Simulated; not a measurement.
# W4S6: results and run times by method

W4S6 has 10 atoms, and is taken here with a charge of +1 and with spin multiplicity 2. A run at the RPA@PBE/def2-SVP level (236 basis functions) took 45 s, on 4 threads of an Arm Neoverse V1, building on an earlier run. Every run below took under five minutes.

Neighbour distances: W–W 2.47 to 2.86 Å, W–S 2.15 to 2.47 Å, S–S 2.05 Å. Single points, computed with an electronic-structure code. Settings: unrestricted; no search from other starts; core potential; started from an earlier run. Hardware for each run: 4 threads of an Arm Neoverse V1.
- PBE-D4 (def2-SVP, 236 functions): 23 s; energy −2656.08820 hartree
- r²SCAN-D4 (def2-TZVP, 382 functions): 4.3 min; energy −2657.76633 hartree
- PBE0-D4 (def2-SVP, 236 functions): 56 s; energy −2655.97972 hartree
- MP2 (def2-SVP, 236 functions; 30 frozen orbitals): 56 s; energy −2652.08531 hartree, correlation energy −2.27498 hartree
- RPA@PBE (def2-SVP, 236 functions; 30 frozen orbitals): 45 s; energy −2652.79981 hartree, correlation energy −3.20921 hartree

No ratio to PBE-D4/def2-SVP is drawn for the higher levels, because of different settings or a start from an earlier run. ⟨S²⟩ of the unrestricted determinant reaches 3.29, against 0.75 for a pure spin state.

The RPA@PBE/def2-SVP run was launched with `dft run in.yaml --threads 4 --pin off --events-out ev --progress --plain --max-ram 6963MiB`.

Each time is the wall time of a single run on a shared host, where other jobs can slow it. The program was a development build of December 2026, and later builds may differ in speed. The results hold for the settings shown, and need not be converged.
